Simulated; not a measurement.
# CaP: results and run times by method

The system is a crystal of composition CaP. A relaxation of cell and atoms at the r²SCAN level (12 atoms, 6×6×6 k mesh) took 1.9 min, on 4 threads of an Arm Neoverse V1. Every run below took under five minutes.

Starting cell: 12 atoms, space group P-62m, edges of 7.654, 7.654 and 5.721 Å, angles of 90°, 90° and 120°, 24.19 Å³ per atom. Relaxations of cell and atoms, computed with an electronic-structure code. Settings: no spin polarisation.

| Method | Basis | k mesh | Relaxed volume (Å³/atom) | Gap (eV) | Wall time | Hardware |
| --- | --- | --- | --- | --- | --- | --- |
| PBE | PAW, 420 eV | 6×6×6 | 24.19 | 0.33 | 3.1 min | 1 thread, Arm Neoverse V2 |
| PBEsol | PAW, 420 eV | 6×6×4 | 23.33 | 0.27 | 18 s | 4 threads, Intel Xeon 6975P-C (Granite Rapids) |
| r²SCAN | PAW, 500 eV | 6×6×6 | 24.09 | 0.61 | 1.9 min | 4 threads, Arm Neoverse V1 |

No ratio to PBE is drawn for r²SCAN, since the runs differ in hardware and settings.

The r²SCAN run was launched with `dft run input.yaml --threads 4 --pin off --max-ram 8192MiB --backend cpu --events-out ev --progress --plain --runs-dir out`.

Times are wall-clock times, each measured once on a host shared with other jobs, which makes it rough. The program was a development build of December 2026, and later builds may differ in speed. Gaps are read on the k mesh, which can miss the band edges. Results belong to these settings; their convergence is not shown here.
